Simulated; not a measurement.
How long does CCSD(T) take for Mg3Zn?

Mg3Zn has 4 atoms, and is taken here with a charge of +1 and with spin multiplicity 4, which need not be its ground state. A run at the CCSD(T)/def2-TZVP level (144 basis functions) needed 3.1 min, on 4 threads of an Arm Neoverse V1, building on an earlier run. Every run below took under five minutes.

Neighbour distances: Mg–Zn 2.67 to 2.72 Å, Mg–Mg 2.87 Å. Single points, run with an electronic-structure code. Settings: def2-TZVP (144 functions); unrestricted; no search from other starts; started from an earlier run. Each run used 4 threads of an Arm Neoverse V1.

Method    Energy (hartree)  Correlation energy (hartree)  Wall time  Notes
PBE       −2378.73051       –                             3.0 s
r²SCAN    −2379.26755       –                             9.0 s
HF        −2376.39085       –                             2.6 s
HSE06     −2378.77976       –                             4.8 s
LC-ωPBE   −2378.86317       –                             8.5 s
PBE0      −2378.79628       –                             5.5 s
PBE-QIDH  −2378.39945       –                             8.0 s      12 frozen orbitals
RPA@PBE   −2377.71780       −1.38995                      5.0 s      12 frozen orbitals
CCSD(T)   −2377.36289       −0.97204                      3.1 min    12 frozen orbitals

No ratio to PBE is drawn for the higher levels, because of different settings or a start from an earlier run. ⟨S²⟩ of the unrestricted determinant reaches 4.01, against 3.75 for a pure spin state.

The CCSD(T) run was launched with:
    dft run in.yaml --threads 4 --pin off --events-out ev --progress --plain --max-ram 3916MiB

Each time is the wall time of a single run on a host shared with other jobs, which makes it rough. The times of the program are those of a development build of December 2026. The results hold for the settings shown, and need not be converged.
